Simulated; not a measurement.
# What PBEsol and HSE06 cost for AgSi128

The system is a supercell of composition AgSi128. A run at the HSE06 level (129 atoms, 1×1×1 shifted k mesh) needed 3.5 min, on one NVIDIA GB300 GPU and 8 threads of an Arm Neoverse V2. Every run below took under five minutes.

Cell: 129 atoms, edges of 15.366 Å, angles of 60°, 19.89 Å³ per atom. Single point with forces, populations and analysis of states, computed with an electronic-structure code. Settings: plane waves to 420 eV with PAW; a 1×1×1 shifted k mesh; spin-polarised; symmetry off. HSE06 took 3.5 min on one NVIDIA GB300 GPU and 8 threads of an Arm Neoverse V2. Result: largest force 0.074 eV/Å.

At one k point in this cell, the results of HSE06 may be off.

Starting cell: 129 atoms, edges of 15.366 Å, angles of 60°, 19.89 Å³ per atom. Its atoms' positions may differ from those above. Relaxation of the atoms, run with an electronic-structure code. Further output: populations. Settings: plane waves to 420 eV with PAW; a 1×1×1 shifted k mesh; spin-polarised; symmetry off. PBEsol took 22 s on one NVIDIA GB300 GPU and 8 threads of an Arm Neoverse V2. Result: gap 0.02 eV, net moment 0.50 μB.

The HSE06 run was launched with `dft run in.yaml --threads 8 --pin off --max-ram 118750MiB --runs-dir r --events-out ev --progress --plain --backend cuda --devices 0,`.

Times are wall-clock times, each measured once on a host shared with other jobs, which makes it rough. Other jobs may have used the GPU too. The times of the program are those of a development build of December 2026. With spin, its times can include a search for a lower state. Gaps lie between the cell's highest filled and lowest empty level on the k mesh. Results belong to these settings; their convergence is not shown here.
